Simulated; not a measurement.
# The cost of calculations on Ag3Zn

The system is a crystal of composition Ag3Zn. A relaxation of cell and atoms at the r²SCAN level (4 atoms, 4×4×4 k mesh) finished in 23 s, on 1 thread of an Arm Neoverse V2. Every run below took under five minutes.

Starting cell: 4 atoms, space group Fm-3m, edges of 4.636 Å, angles of 60°, 17.62 Å³ per atom. Relaxations of cell and atoms, run with an electronic-structure code. Settings: no spin polarisation.
- PBE (plane waves to 420 eV with PAW; 12×12×12 mesh): 64 s on 1 thread of an Arm Neoverse V1; relaxed volume 17.13 Å³/atom, no gap
- r²SCAN (plane waves to 500 eV with PAW; 4×4×4 mesh): 23 s on 1 thread of an Arm Neoverse V2; relaxed volume 16.63 Å³/atom, no gap

No ratio is drawn from the two times, since the runs differ in hardware and settings.

The r²SCAN run was launched with `dft run input.yaml --threads 1 --pin off --max-ram 3072MiB --backend cpu --events-out ev --progress --plain --runs-dir out`.

Each time is the wall time of a single run on a shared host, where other jobs can slow it. The program was a development build of December 2026, and later builds may differ in speed. Results belong to these settings; their convergence is not shown here.
